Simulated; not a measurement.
# What HF and r²SCAN cost for CH4AlGaSn

CH4AlGaSn has 8 atoms, and is taken here as neutral and with spin multiplicity 1. A run at the r²SCAN-D4/def2-SVP level (110 basis functions) finished in 2.5 s, on 2 threads of an Arm Neoverse V1. Every run below took under ten seconds.

Neighbour distances include: Sn–C 2.01 Å, Ga–Al 2.65 Å, Ga–C 2.08 Å, Al–H 1.58 Å. Single points, computed with an electronic-structure code. Each run used 2 threads of an Arm Neoverse V1.

| Method | Basis | Energy (hartree) | Wall time | Notes |
| --- | --- | --- | --- | --- |
| r²SCAN-D4 | def2-SVP (110 functions) | −2421.67889 | 2.5 s | no search from other starts; core potential |
| HF | STO-3G (63 functions) | −8142.73218 | 4.5 s |  |

No cost ratio is given, since the runs differ in settings.

The r²SCAN-D4/def2-SVP run was launched with `dft run input.yaml --threads 2 --pin off --max-ram 4350MiB --events-out events.jsonl --progress --plain --runs-dir runs`.

Each time is the wall time of a single run on a shared host, where other jobs can slow it. The times of the program are those of a development build of December 2026. Unless noted, its times include a search for a lower state from other starts. The results hold for the settings shown, and need not be converged.
